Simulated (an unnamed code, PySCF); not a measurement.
# What r²SCAN cost for C4H8F2O2

C4H8F2O2 (SMILES COC(F)C(F)OC) has 16 atoms, and is taken here as neutral and with spin multiplicity 1.

Neighbour distances: C–F 1.38 Å, C–O 1.36 to 1.42 Å, C–C 1.53 Å, C–H 1.09 to 1.10 Å. Single points, computed with the unnamed code. Each one ran with 4 threads of an Arm Neoverse V1.
- r²SCAN-D4 (def2-SVP, 152 functions; no search from other starts): 1.9 s; energy −506.71069 hartree
- HF (STO-3G, 48 functions): 0.20 s; energy −498.03321 hartree

No cost ratio is given, since the runs differ in settings.

Another geometry was used too. Neighbour distances: C–F 1.37 Å, C–O 1.36 to 1.41 Å, C–C 1.52 Å, C–H 1.10 to 1.11 Å. NMR calculation, computed with PySCF 2.14.0 (with in-house routines). Settings: pcSseg-1 (176 functions); density fitting; B97-2. Result: mean C shielding 100.9 ppm, mean H shielding 27.59 ppm, HOMO–LUMO gap 9.88 eV.

The r²SCAN-D4/def2-SVP run was launched with `dft run input.yaml --threads 4 --pin off --max-ram 7830MiB --events-out events.jsonl --progress --plain --runs-dir runs`.

Times are wall-clock times, each measured once on a host shared with other jobs, which makes it rough. The times of the unnamed code are those of a development build of December 2026. Unless noted, its times include a search for a lower state from other starts. The results hold for the settings shown, and need not be converged.
